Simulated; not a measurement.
How long does r²SCAN take for MgLuPd2?

The system is a crystal of composition MgLuPd2. A relaxation of cell and atoms at the r²SCAN level (4 atoms, 12×12×12 k mesh) needed 2.5 min, on 1 thread of an Arm Neoverse V1.

Starting cell: 4 atoms, space group Fm-3m, edges of 4.672 Å, angles of 60°, 18.03 Å³ per atom. Relaxations of cell and atoms, run with an electronic-structure code. Settings: a 12×12×12 k mesh; no spin polarisation.

Method  Basis        Relaxed volume (Å³/atom)  Gap (eV)  Wall time  Hardware
PBE     PAW, 420 eV  18.61                     none      84 s       1 thread, Arm Neoverse V2
r²SCAN  PAW, 500 eV  18.10                     none      2.5 min    1 thread, Arm Neoverse V1

No ratio is drawn from the two times, since the runs differ in hardware and settings.

The r²SCAN run was launched with:
    dft run input.yaml --threads 1 --pin off --max-ram 2560MiB --backend cpu --events-out ev --progress --plain --runs-dir out

Each time is the wall time of a single run on a shared host, where other jobs can slow it. The program was a development build of December 2026, and later builds may differ in speed. The results hold for the settings shown, and need not be converged.
